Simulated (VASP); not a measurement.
# Timings for CaZr2N2: PBEsol and r²SCAN

The system is a crystal of composition CaZr2N2. A run at the r²SCAN level (5 atoms, 12×12×12 k mesh) needed 42 min in VASP, with 4 MPI ranks on an Intel Xeon Platinum 8488C (Sapphire Rapids).

Cell: 5 atoms, space group I4/mmm, edges of 7.804 Å, angles of 155.9°, 155.9° and 34.4°, 15.84 Å³ per atom. Single points with forces and stress, computed with VASP 6.6.1. Settings: plane waves to 520 eV with PAW (Ca_sv, N, Zr_sv); a 12×12×12 k mesh; no spin polarisation. Each one ran with 4 MPI ranks on an Intel Xeon Platinum 8488C (Sapphire Rapids).

| Method | Gap (eV) | Pressure (GPa) | Largest force (eV/Å) | Wall time | Notes |
| --- | --- | --- | --- | --- | --- |
| PBEsol | none | −4.6 | 0.206 | 11 min | also fields on a grid |
| r²SCAN | none | −0.8 | 0.022 | 42 min |  |

No ratio is drawn from the two times, since the runs differ in settings. A busy host probably lengthened the run of PBEsol.

The r²SCAN run was launched with `mpirun -np 4 vasp_std > vasp.out`.

Each time is the wall time of a single run on a host shared with other jobs, which makes it rough. The results hold for the settings shown, and need not be converged.
